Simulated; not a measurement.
What PBE and r²SCAN cost for Fe7Co

The system is a crystal of composition Fe7Co. A relaxation of cell and atoms at the r²SCAN level (8 atoms, 10×10×10 k mesh) finished in 7.0 min, on 2 threads of an AMD EPYC 7R43 (Zen 3).

Starting cell: 8 atoms, space group Im-3m, edges of 4.924 Å, angles of 109.5°, 11.49 Å³ per atom. Relaxations of cell and atoms, computed with an electronic-structure code. Further output: populations. Settings: a 10×10×10 k mesh; spin-polarised.

Method      Basis        Relaxed volume (Å³/atom)  Gap (eV)  Net moment (μB)  Wall time  Hardware                                              Notes
PBE-D3(BJ)  PAW, 420 eV  11.15                     none      17.79            6.7 min    1 thread, Arm Neoverse V2
PBEsol      PAW, 420 eV  10.91                     none      17.52            6.1 min    2 threads, Intel Xeon Platinum 8259CL (Cascade Lake)
r²SCAN      PAW, 500 eV  11.58                     none      20.20            7.0 min    2 threads, AMD EPYC 7R43 (Zen 3)                      also fields on a grid

No ratio to PBE-D3(BJ) is drawn for r²SCAN, since the runs differ in hardware and settings.

The r²SCAN run was launched with:
    dft run input.yaml --threads 2 --pin off --max-ram 5120MiB --backend cpu --events-out ev --progress --plain --runs-dir out

Times are wall-clock times, each measured once on a shared host, where other jobs can slow it. The times of the program are those of a development build of December 2026. With spin, its times can include a search for a lower state. Some runs may not have reached the lowest state. Results belong to these settings; their convergence is not shown here.
